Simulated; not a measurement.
# Timings for Sn3H5: PBE, PBE0 and more

Sn3H5 has 8 atoms, and is taken here with a charge of −1 and with spin multiplicity 3, which need not be its ground state. A run at the PBE0-D4/def2-TZVPD level (213 basis functions) took 13 s, on 4 threads of an Arm Neoverse V1. Every run below took under a minute.

Neighbour distances: Sn–Sn 2.92 to 3.44 Å, Sn–H 1.74 to 1.98 Å. Single points, computed with an electronic-structure code. Settings: def2-TZVPD (213 functions); unrestricted; no search from other starts; core potential. Each run used 4 threads of an Arm Neoverse V1.

| Method | Energy (hartree) | Wall time | Notes |
| --- | --- | --- | --- |
| PBE-D4 | −645.89928 | 7.5 s | started from an earlier run |
| r²SCAN-D4 | −646.14683 | 14 s | started from an earlier run |
| PBE0-D4 | −645.92269 | 13 s |  |

No ratio to PBE-D4 is drawn for r²SCAN-D4 or PBE0-D4, because of different settings or a start from an earlier run. The highest filled level lies above zero in at least one run, where the extra charge is then held only by the finite basis.

The PBE0-D4 run was launched with `dft run in.yaml --threads 4 --pin off --events-out ev --progress --plain --max-ram 4787MiB`.

Times are wall-clock times, each measured once on a host shared with other jobs, which makes it rough. The program was a development build of December 2026, and later builds may differ in speed. Results belong to these settings; their convergence is not shown here.
